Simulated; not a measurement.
# How long does CCSD(T) take for Si2NH5Cl?

Si2NH5Cl (SMILES N[Si]([SiH3])Cl) has 9 atoms, and is taken here as neutral and with spin multiplicity 2. A run at the CCSD(T)/def2-TZVPP level (227 basis functions) needed 2.4 min, on 4 threads of an Intel Xeon 6975P-C (Granite Rapids).

Neighbour distances include: Si–Cl 2.07 Å, Si–Si 2.36 Å, Si–N 1.72 Å, Si–H 1.49 Å. Single points, computed with an electronic-structure code. Settings: unrestricted. Each run used 4 threads of an Intel Xeon 6975P-C (Granite Rapids).

| Method | Basis | Energy (hartree) | Correlation energy (hartree) | Dipole (D) | Wall time | Notes |
| --- | --- | --- | --- | --- | --- | --- |
| LDA | def2-TZVPP (227 functions) | −1092.75029 | – | – | 0.95 s |  |
| revPBE-D4 | def2-TZVPP (227 functions) | −1096.83856 | – | – | 1.5 s |  |
| B97M-V | def2-TZVPP (227 functions) | −1096.76069 | – | – | 4.6 s |  |
| r²SCAN-D4 | def2-TZVPP (227 functions) | −1096.92766 | – | 2.35 | 3.1 s | also forces |
| BHLYP-D4 | def2-TZVPP (227 functions) | −1097.01641 | – | – | 2.9 s |  |
| HSE06-D4 | def2-TZVPP (227 functions) | −1096.56088 | – | – | 3.0 s |  |
| PBE0-D4 | def2-TZVPP (227 functions) | −1096.58524 | – | – | 2.8 s |  |
| B2PLYP | def2-TZVPP (227 functions) | −1096.61802 | – | – | 3.3 s | 16 frozen orbitals |
| MP2 | def2-QZVPP (417 functions) | −1095.54598 | −0.68117 | – | 12 s | 16 frozen orbitals |
| RPA@PBE | def2-TZVPP (227 functions) | −1095.87703 | −1.10493 | – | 2.7 s | 16 frozen orbitals |
| CCSD(T) | def2-TZVPP (227 functions) | −1095.54224 | −0.71134 | – | 2.4 min | 16 frozen orbitals |

No ratio to LDA/def2-TZVPP is drawn for the higher levels, because of different settings or searches for a lower state.

The CCSD(T)/def2-TZVPP run was launched with `dft run in.yaml --threads 4 --pin off --events-out ev --progress --plain --max-ram 10444MiB`.

Times are wall-clock times, each measured once on a host shared with other jobs, which makes it rough. The program was a development build of December 2026, and later builds may differ in speed. Unless noted, its times include a search for a lower state from other starts. Results belong to these settings; their convergence is not shown here.
